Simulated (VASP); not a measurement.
# B33N31 at 2 levels of theory: results, times and hardware

The system is a supercell of composition B33N31 with a charge of +1 per cell. A run at the HSE06 level (64 atoms, 1×1×1 shifted k mesh) finished in 40 min in VASP, with 1 MPI rank on an AMD EPYC 7R43 (Zen 3).

Cell: 64 atoms, edges of 7.212 Å, angles of 90°, 5.86 Å³ per atom. Single points with forces, stress and populations, run with VASP 6.6.1. Settings: plane waves to 520 eV with PAW (B, N); a 1×1×1 shifted k mesh; spin-polarised; symmetry off; total moment held. Hardware for each run: 1 MPI rank on an AMD EPYC 7R43 (Zen 3).
- PBEsol: 14 min; largest force 0.027 eV/Å, net moment 1.00 μB
- HSE06 (PRECFOCK = Fast): 40 min; largest force 0.746 eV/Å, net moment 1.00 μB

No ratio is drawn from the two times, because of possibly different loads on the hosts. The time of HSE06 includes a first step with PBE, which took 12 min. A busy host probably lengthened the runs of PBEsol and HSE06.

Each step of the HSE06 run was launched with `mpirun -np 1 vasp_std > vasp.out`.

Times are wall-clock times, each measured once on a shared host, where other jobs can slow it. The 1×1×1 mesh is coarse, and a denser one would cost more. The results hold for the settings shown, and need not be converged.
